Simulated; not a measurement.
# The cost of calculations on C4H4BBr

C4H4BBr (SMILES BrC1=CBC=C1) has 10 atoms, and is taken here as neutral and with spin multiplicity 1. A run at the CCSD(T)/def2-SVP level (122 basis functions) took 25 s, on 2 threads of an Arm Neoverse V1. Every run below took under a minute.

Neighbour distances include: C–Br 1.89 Å, C–C 1.34 to 1.52 Å, B–C 1.57 to 1.59 Å, C–H 1.09 Å. Single points, run with an electronic-structure code. Hardware for each run: 2 threads of an Arm Neoverse V1.
- MP2 (def2-TZVPP, 259 functions; 14 frozen orbitals): 12 s; energy −2751.89665 hartree, correlation energy −0.99053 hartree
- CCSD(T) (def2-SVP, 122 functions; 14 frozen orbitals): 25 s; energy −2751.28801 hartree, correlation energy −0.89331 hartree

No cost ratio is given, since the runs differ in settings.

Another geometry was used too. Neighbour distances include: C–Br 1.89 Å, C–C 1.33 to 1.49 Å, B–C 1.56 to 1.58 Å, C–H 1.08 Å. Single point, run with an electronic-structure code. Settings: def2-SVP (122 functions); no search from other starts. r²SCAN-D4 took 3.3 s on 2 threads of an Arm Neoverse V1. Result: energy −2753.20967 hartree, HOMO–LUMO gap 1.95 eV.

The CCSD(T)/def2-SVP run was launched with `dft run input.yaml --threads 2 --pin off --max-ram 5220MiB --events-out events.jsonl --progress --plain --runs-dir runs`.

Each time is the wall time of a single run on a host shared with other jobs, which makes it rough. The times of the program are those of a development build of December 2026. Unless noted, its times include a search for a lower state from other starts. Results belong to these settings; their convergence is not shown here.
